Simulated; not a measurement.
# How long does HSE06 take for CdZn15Sn16P32?

The system is a supercell of composition CdZn15Sn16P32. A run at the HSE06 level (64 atoms, 1×1×1 shifted k mesh) finished in 40 s, on one NVIDIA GB300 GPU and 8 threads of an Arm Neoverse V2. Every run below took under a minute.

Cell: 64 atoms, edges of 11.244, 11.244 and 11.281 Å, angles of 90°, 22.28 Å³ per atom. Single point with forces, populations and analysis of states, computed with an electronic-structure code. Settings: plane waves to 420 eV with PAW; a 1×1×1 shifted k mesh; no spin polarisation; symmetry off. HSE06 took 40 s on one NVIDIA GB300 GPU and 8 threads of an Arm Neoverse V2. Result: gap 2.29 eV, largest force 0.380 eV/Å.

Starting cell: 64 atoms, edges of 11.244, 11.244 and 11.281 Å, angles of 90°, 22.28 Å³ per atom. Its atoms' positions may differ from those above. Relaxation of the atoms, computed with an electronic-structure code. Further output: populations. Settings: plane waves to 420 eV with PAW; a 1×1×1 shifted k mesh; no spin polarisation; symmetry off. PBEsol took 8.6 s on one NVIDIA GB300 GPU and 8 threads of an Arm Neoverse V2. Result: gap 1.38 eV.

The HSE06 run was launched with `dft run in.yaml --threads 8 --pin off --max-ram 118750MiB --runs-dir r --events-out ev --progress --plain --backend cuda --devices 0,`.

Each time is the wall time of a single run on a shared host, where other jobs can slow it. Other jobs may have used the GPU too. The program was a development build of December 2026, and later builds may differ in speed. Gaps lie between the cell's highest filled and lowest empty level on the k mesh. The results hold for the settings shown, and need not be converged.
